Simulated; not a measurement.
# Timings for C3H9Ga: PBE, CCSD(T) and more

C3H9Ga has 13 atoms, and is taken here with a charge of −1 and with spin multiplicity 2. A run at the CCSD(T)/def2-SVP level (119 basis functions) took 6.9 s, on 8 threads of an AMD EPYC 9R45 (Zen 5). Every run below took under ten seconds.

Neighbour distances: Ga–C 2.05 Å, C–H 1.11 Å. Single points, run with an electronic-structure code. Settings: def2-SVP (119 functions); unrestricted. Hardware for each run: 8 threads of an AMD EPYC 9R45 (Zen 5).

| Method | Energy (hartree) | Correlation energy (hartree) | Wall time | Notes |
| --- | --- | --- | --- | --- |
| PBE | −2043.76442 | – | 0.46 s |  |
| SVWN5 | −2040.05674 | – | 0.28 s |  |
| r²SCAN | −2044.15547 | – | 0.78 s |  |
| HF | −2041.72739 | – | 0.44 s |  |
| B3LYP | −2044.29627 | – | 0.64 s |  |
| PBE0-D4 | −2043.84587 | – | 0.64 s |  |
| ωB97M-V | −2044.04453 | – | 1.9 s |  |
| B2PLYP | −2043.71175 | – | 0.76 s | 12 frozen orbitals |
| MP2 | −2042.39488 | −0.66749 | 0.42 s | 12 frozen orbitals |
| RPA@PBE | −2042.77808 | −1.09443 | 0.98 s | 12 frozen orbitals |
| CCSD(T) | −2042.46163 | −0.73424 | 6.9 s | 12 frozen orbitals |

No ratio to PBE is drawn for the higher levels, because of different settings or searches for a lower state. MP2 gives 91 % of the correlation energy of CCSD(T).

The CCSD(T) run was launched with `dft run input.yaml --threads 8 --pin off --max-ram 17400MiB --events-out events.jsonl --progress --plain --runs-dir runs`.

Each time is the wall time of a single run on a host shared with other jobs, which makes it rough. The times of the program are those of a development build of December 2026. Unless noted, its times include a search for a lower state from other starts. Results belong to these settings; their convergence is not shown here.
